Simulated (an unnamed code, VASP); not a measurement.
# The cost of calculations on Al3Ge2As3

The system is an interface cell of composition Al3Ge2As3. A run at the HSE06 level (8 atoms, 4×3×2 k mesh) needed 49 s in the unnamed code, on one NVIDIA H100 GPU and 2 threads of an AMD EPYC 7R13 (Zen 3).

Cell: 8 atoms, edges of 4.013, 5.676 and 8.081 Å, angles of 90°. Single point with forces, populations and analysis of states, computed with the unnamed code. Settings: plane waves to 420 eV with PAW; a 4×3×2 k mesh; no spin polarisation. HSE06 took 49 s on one NVIDIA H100 GPU and 2 threads of an AMD EPYC 7R13 (Zen 3). Result: gap 1.43 eV, largest force 0.059 eV/Å.

The cell is the same as above. Single point with forces and stress, run with VASP 6.6.1. Settings: plane waves to 410 eV with PAW (Al, As, Ge_d); a 6×4×3 k mesh; no spin polarisation. PBEsol result: gap 0.49 eV, largest force 0.024 eV/Å.

The HSE06 run was launched with `dft run in.yaml --threads 2 --pin off --max-ram 20900MiB --runs-dir r --events-out ev --progress --plain --backend cuda --devices 0, --max-vram 18GiB`.

Each time is the wall time of a single run on a shared host, where other jobs can slow it. Other jobs may have used the GPU too. The unnamed code was a development build of December 2026, and later builds may differ in speed. Gaps lie between the cell's highest filled and lowest empty level on the k mesh. Results belong to these settings; their convergence is not shown here.
